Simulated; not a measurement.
# What PBE and RPA@PBE cost for C9H21Ga

C9H21Ga has 31 atoms, and is taken here as neutral and with spin multiplicity 1. A run at the RPA@PBE/def2-SVP level (263 basis functions) took 21 s, on 4 threads of an Arm Neoverse V2, building on an earlier run. Every run below took under a minute.

Neighbour distances: Ga–C 1.98 to 1.99 Å, C–C 1.53 to 1.54 Å, C–H 1.10 to 1.11 Å. Single points, computed with an electronic-structure code. Settings: no search from other starts. Each run used 4 threads of an Arm Neoverse V2.

| Method | Basis | Energy (hartree) | Correlation energy (hartree) | HOMO–LUMO gap (eV) | Wall time | Notes |
| --- | --- | --- | --- | --- | --- | --- |
| PBE-D4 | def2-SVP (263 functions) | −2279.16228 | – | 4.16 | 4.9 s | started from an earlier run |
| r²SCAN-D4 | def2-TZVP (453 functions) | −2280.34714 | – | 4.58 | 17 s | started from an earlier run |
| HF | 6-31G (150 functions) | −2275.82107 | – | 11.70 | 2.4 s |  |
| B3LYP-D4 | 6-31G (150 functions) | −2280.14732 | – | 5.61 | 4.5 s |  |
| PBE0-D4 | def2-SVP (263 functions) | −2279.28442 | – | 6.19 | 10 s | started from an earlier run |
| MP2 | def2-SVP (263 functions) | −2277.30452 | −1.52361 | – | 10 s | 18 frozen orbitals; started from an earlier run |
| RPA@PBE | def2-SVP (263 functions) | −2278.21129 | −2.51314 | – | 21 s | 18 frozen orbitals; started from an earlier run |

With matching settings and hardware, B3LYP-D4/6-31G took about 1.9 times as long as HF/6-31G. No ratio to HF/6-31G is drawn for PBE0-D4/def2-SVP, MP2/def2-SVP or RPA@PBE/def2-SVP, since the runs differ in settings.

The RPA@PBE/def2-SVP run was launched with `dft run in.yaml --threads 4 --pin off --events-out ev --progress --plain --max-ram 6963MiB`.

Each time is the wall time of a single run on a shared host, where other jobs can slow it. The times of the program are those of a development build of December 2026. Results belong to these settings; their convergence is not shown here.
